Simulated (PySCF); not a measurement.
# The cost of calculations on C4H5O2

C4H5O2 (SMILES O=C([O-])C1CC1) has 11 atoms, and is taken here with a charge of −1 and with spin multiplicity 1. An NMR calculation at the PBE0/pcSseg-1 level (127 basis functions) took 18 s in PySCF, on 1 thread of an Arm Neoverse N1. Every run below took under five minutes.

Neighbour distances: C–O 1.24 to 1.25 Å, C–C 1.50 to 1.55 Å, C–H 1.09 to 1.10 Å. NMR calculations, run with PySCF 2.14.0 (with in-house routines). Settings: density fitting. Each one ran with 1 thread of an Arm Neoverse N1.
- PBE0 (pcSseg-1, 127 functions; also field gradients): 18 s; mean C shielding 134.9 ppm, mean H shielding 31.21 ppm, HOMO–LUMO gap 6.45 eV
- ωB97X-D (pcSseg-2, 286 functions): 78 s; mean C shielding 131.7 ppm, mean H shielding 31.07 ppm, HOMO–LUMO gap 9.07 eV

No ratio is drawn from the two times, since the runs differ in settings.

Each time is the wall time of a single run on a shared host, where other jobs can slow it. Results belong to these settings; their convergence is not shown here.
